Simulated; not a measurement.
# What r²SCAN and CCSD(T) cost for B2Br2F4

B2Br2F4 has 8 atoms, and is taken here as neutral and with spin multiplicity 1. A run at the CCSD(T)/def2-SVP level (148 basis functions) needed 2.2 min, on 2 threads of an Arm Neoverse V2. Every run below took under five minutes.

Neighbour distances include: Br–Br 2.98 Å, Br–F 1.79 Å, B–Br 1.95 Å, B–F 1.31 to 1.32 Å. Single points, computed with an electronic-structure code. Each one ran with 2 threads of an Arm Neoverse V2.
- MP2 (def2-TZVPP, 282 functions; 24 frozen orbitals): 22 s; energy −5594.02636 hartree, correlation energy −1.74033 hartree
- CCSD(T) (def2-SVP, 148 functions; 24 frozen orbitals): 2.2 min; energy −5592.49978 hartree, correlation energy −1.41216 hartree

No cost ratio is given, since the runs differ in settings.

Another geometry was used too. Neighbour distances include: Br–Br 2.98 Å, Br–F 1.82 Å, B–Br 1.91 Å, B–F 1.31 to 1.32 Å. Single point, computed with an electronic-structure code. Settings: def2-SVP (148 functions); no search from other starts. r²SCAN-D4 took 4.5 s on 2 threads of an Arm Neoverse V2. Result: energy −5596.33364 hartree, HOMO–LUMO gap 3.36 eV.

The CCSD(T)/def2-SVP run was launched with `dft run input.yaml --threads 2 --pin off --max-ram 6090MiB --events-out events.jsonl --progress --plain --runs-dir runs`.

Each time is the wall time of a single run on a host shared with other jobs, which makes it rough. The program was a development build of December 2026, and later builds may differ in speed. Unless noted, its times include a search for a lower state from other starts. The results hold for the settings shown, and need not be converged.
